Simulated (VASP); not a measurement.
# How long does HSE06 take for TiSi16O32?

The system is a supercell of composition TiSi16O32 with a charge of +2 per cell. A run at the HSE06 level (49 atoms, 1×1×1 k mesh) finished in 43 min in VASP, on one NVIDIA H100 GPU and 4 MPI ranks on an AMD EPYC 7R13 (Zen 3).

Cell: 49 atoms, edges of 10.098 Å, angles of 119.6°, 119.6° and 90.7°, 14.95 Å³ per atom. Single points with forces, stress and populations, run with VASP 6.6.1. Settings: a 1×1×1 k mesh; spin-polarised; total moment held.

| Method | Basis | Largest force (eV/Å) | Net moment (μB) | Wall time | Hardware | Notes |
| --- | --- | --- | --- | --- | --- | --- |
| PBE | PAW (O, Si, Ti_sv), 520 eV | 0.047 | 2.00 | 7.3 min | 1 MPI rank, AMD EPYC (Zen 5) | also fields on a grid |
| r²SCAN | PAW (O, Si, Ti_sv), 580 eV | 0.338 | 2.00 | 26 min | 1 MPI rank, Intel Xeon |  |
| HSE06 | PAW (O, Si, Ti_sv), 520 eV | 0.422 | 2.00 | 43 min | 1 × NVIDIA H100 + 4 MPI ranks, AMD EPYC 7R13 (Zen 3) | PRECFOCK = Fast; also field gradients |

No ratio to PBE is drawn for r²SCAN or HSE06, since the runs differ in hardware and settings. The times of r²SCAN and HSE06 include a first step with PBE, which took 10 min and 8.2 min. A busy host probably lengthened the run of HSE06.

Each step of the HSE06 run was launched with `mpirun -np 4 vasp_std > vasp.out`.

Times are wall-clock times, each measured once on a host shared with other jobs, which makes it rough. Other jobs may have used the GPU too. The 1×1×1 mesh is coarse, and a denser one would cost more. Results belong to these settings; their convergence is not shown here.
